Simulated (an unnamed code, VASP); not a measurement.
# What PBE and HSE06 cost for TaS2

The system is a slab of composition TaS2. A run at the HSE06 level (3 atoms, 9×9×1 k mesh) needed 74 min in VASP, with 1 MPI rank on an Intel Xeon (Emerald Rapids).

Cell: 3 atoms, edges of 3.340, 3.340 and 26.254 Å, angles of 90°, 90° and 120°. Single points with forces and stress, computed with VASP 6.6.1. Settings: no spin polarisation.

| Method | Basis | k mesh | Gap (eV) | Largest force (eV/Å) | Wall time | Hardware | Notes |
| --- | --- | --- | --- | --- | --- | --- | --- |
| PBE | PAW (S, Ta_pv), 400 eV | 9×9×1 | none | 0.006 | 50 s | 1 MPI rank, Intel Xeon Platinum 8481C (Sapphire Rapids) | also fields on a grid |
| r²SCAN | PAW (S, Ta_pv), 440 eV | 12×12×1 | none | 0.255 | 6.5 min | 1 MPI rank, Intel Xeon |  |
| HSE06 | PAW (S, Ta_pv), 400 eV | 9×9×1 | none | 0.439 | 74 min | 1 MPI rank, Intel Xeon (Emerald Rapids) |  |

No ratio to PBE is drawn for r²SCAN or HSE06, since the runs differ in hardware and settings. The times of r²SCAN and HSE06 include a first step with PBE, which took 91 s and 39 s.

The starting cell is the same as above. Relaxations of the atoms and part of the cell, computed with the unnamed code. Settings: a 12×12×1 k mesh; no spin polarisation. Each one ran with 2 threads of an Intel Xeon at 2.3 GHz.

| Method | Basis | Gap (eV) |
| --- | --- | --- |
| PBE-D3(BJ) | PAW (an earlier set), 420 eV | none |
| r²SCAN | PAW (an earlier set), 500 eV | none |

Each step of the HSE06 run was launched with `mpirun -np 1 vasp_std > vasp.out`.

Times are wall-clock times, each measured once on a shared host, where other jobs can slow it. The unnamed code was a development build of December 2026. Results belong to these settings; their convergence is not shown here.
